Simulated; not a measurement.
# C2H2BO: results and run times by method

C2H2BO has 6 atoms, and is taken here as neutral and with spin multiplicity 2. A run at the CCSD(T)/def2-TZVPP level (152 basis functions) needed 29 s, on 2 threads of an AMD EPYC 9B45 (Zen 5). Every run below took under a minute.

Neighbour distances: C–O 1.21 Å, C–C 1.46 Å, B–C 1.40 Å, C–H 1.09 to 1.11 Å. Single points, run with an electronic-structure code. Settings: def2-TZVPP (152 functions); unrestricted. Hardware for each run: 2 threads of an AMD EPYC 9B45 (Zen 5).
- PBE-D4: 1.3 s; energy −177.18645 hartree
- r²SCAN-D4: 1.4 s; energy −177.30246 hartree
- B3LYP-D4: 1.4 s; energy −177.40996 hartree
- PBE0-D4: 1.2 s; energy −177.18754 hartree
- ωB97M-V: 3.3 s; energy −177.32893 hartree
- CCSD(T) (4 frozen orbitals): 29 s; energy −177.02290 hartree, correlation energy −0.64302 hartree

No ratio to PBE-D4 is drawn for the higher levels, because of different settings or searches for a lower state. ⟨S²⟩ of the unrestricted determinant reaches 1.02, against 0.75 for a pure spin state.

The CCSD(T) run was launched with `dft run in.yaml --threads 2 --pin off --events-out ev --progress --plain --max-ram 4352MiB`.

Times are wall-clock times, each measured once on a host shared with other jobs, which makes it rough. The program was a development build of December 2026, and later builds may differ in speed. Unless noted, its times include a search for a lower state from other starts. The results hold for the settings shown, and need not be converged.
